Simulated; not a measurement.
The cost of calculations on FeTl3Cl5

The system is a crystal of composition FeTl3Cl5. A run at the r²SCAN+U level (18 atoms, 4×4×4 k mesh) finished in 18 s, on 6 threads of an AMD EPYC 9R45 (Zen 5).

Cell: 18 atoms, space group I4/mcm, edges of 9.364 Å, angles of 126.7°, 126.7° and 78.8°, 28.39 Å³ per atom. Single point with forces, stress, populations, fields on a grid and field gradients, run with an electronic-structure code. Settings: plane waves to 420 eV with PAW; a 5×5×5 k mesh; spin-polarised. PBE took 20 min on 1 thread of an Arm Neoverse N1. Result: no gap, pressure 1.0 GPa, largest force 0.109 eV/Å, net moment 8.00 μB.

Another cell: 18 atoms, space group I4/mcm, edges of 9.465 Å, angles of 127.3°, 127.3° and 77.7°, 28.89 Å³ per atom. Single point with forces and stress, run with an electronic-structure code. Settings: plane waves to 500 eV with PAW (an earlier set); a 4×4×4 k mesh; no spin polarisation. r²SCAN+U (U = 3.1 eV on Fe) took 18 s on 6 threads of an AMD EPYC 9R45 (Zen 5). Result: gap 1.20 eV, pressure 1.4 GPa, largest force 1.425 eV/Å.

The forces show that the atoms are well away from equilibrium.

The r²SCAN+U run was launched with:
    dft run input.yaml --threads 6 --pin off --max-ram 14336MiB --backend cpu --events-out ev --progress --plain --runs-dir out

Times are wall-clock times, each measured once on a host shared with other jobs, which makes it rough. The program was a development build of December 2026, and later builds may differ in speed. With spin, its times can include a search for a lower state. Gaps are read on the k mesh, which can miss the band edges. The results hold for the settings shown, and need not be converged.
